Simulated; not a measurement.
C2H7OSi at 4 levels of theory: results, times and hardware

C2H7OSi (SMILES C[Si+](C)O) has 11 atoms, and is taken here with a charge of +1 and with spin multiplicity 1. A run at the CCSD(T)/def2-SVP level (95 basis functions) took 4.8 s, on 2 threads of an Arm Neoverse V1.

Neighbour distances: Si–O 1.62 Å, Si–C 1.83 to 1.84 Å, O–H 0.98 Å, C–H 1.11 Å. Single points, computed with an electronic-structure code. Each one ran with 2 threads of an Arm Neoverse V1.

Method   Basis                       Energy (hartree)  Correlation energy (hartree)  HOMO–LUMO gap (eV)  Wall time  Notes
PBE0     def2-TZVPD (220 functions)  −444.70305        –                             7.88                6.3 s      also forces
MP2      def2-TZVPP (233 functions)  −444.19064        −0.69283                      –                   4.2 s      8 frozen orbitals
CCSD(T)  def2-SVP (95 functions)     −443.82200        −0.61810                      –                   4.8 s      8 frozen orbitals

No ratio to PBE0/def2-TZVPD is drawn for MP2/def2-TZVPP or CCSD(T)/def2-SVP, since the runs differ in settings.

Another geometry was used too. Neighbour distances: Si–O 1.58 Å, Si–C 1.87 Å, O–H 0.96 Å, C–H 1.09 Å. Single point, computed with an electronic-structure code. Settings: def2-SVP (95 functions); no search from other starts. r²SCAN-D4 took 1.7 s on 2 threads of an Arm Neoverse V1. Result: energy −444.59795 hartree.

The CCSD(T)/def2-SVP run was launched with:
    dft run input.yaml --threads 2 --pin off --max-ram 4350MiB --events-out events.jsonl --progress --plain --runs-dir runs

Times are wall-clock times, each measured once on a shared host, where other jobs can slow it. The times of the program are those of a development build of December 2026. Unless noted, its times include a search for a lower state from other starts. Results belong to these settings; their convergence is not shown here.
